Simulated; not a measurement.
TaF2 at 9 levels of theory: results, times and hardware

TaF2 has 3 atoms, and is taken here with a charge of +1 and with spin multiplicity 1. A run at the RPA@PBE/def2-SVP level (60 basis functions) took 17 s, on 1 thread of an AMD EPYC 7R13 (Zen 3).

Neighbour distances: Ta–F 1.87 Å. Single points, run with an electronic-structure code. Settings: def2-SVP (60 functions); unrestricted; core potential. Each run used 1 thread of an AMD EPYC 7R13 (Zen 3).

Method   Energy (hartree)  Correlation energy (hartree)  Wall time  Notes
BLYP     −256.25472        –                             19 s
PBE      −256.11462        –                             16 s
r²SCAN   −256.21449        –                             26 s       also forces
HF       −254.88760        –                             2.2 s
B3LYP    −256.28634        –                             10 s
PBE0     −256.06061        –                             5.5 s      also forces
ωB97M-V  −256.12946        –                             21 s       also forces
B2PLYP   −255.94090        –                             8.0 s      6 frozen orbitals
RPA@PBE  −255.52873        −0.70500                      17 s       6 frozen orbitals

No ratio to PBE is drawn for the higher levels, because of different settings or searches for a lower state. ⟨S²⟩ of the unrestricted determinant reaches 1.00, against 0.00 for a pure spin state.

The RPA@PBE run was launched with:
    dft run in.yaml --threads 1 --pin off --events-out ev --progress --plain --max-ram 2560MiB --backend cpu

Each time is the wall time of a single run on a shared host, where other jobs can slow it. The program was a development build of December 2026, and later builds may differ in speed. Unless noted, its times include a search for a lower state from other starts. The results hold for the settings shown, and need not be converged.
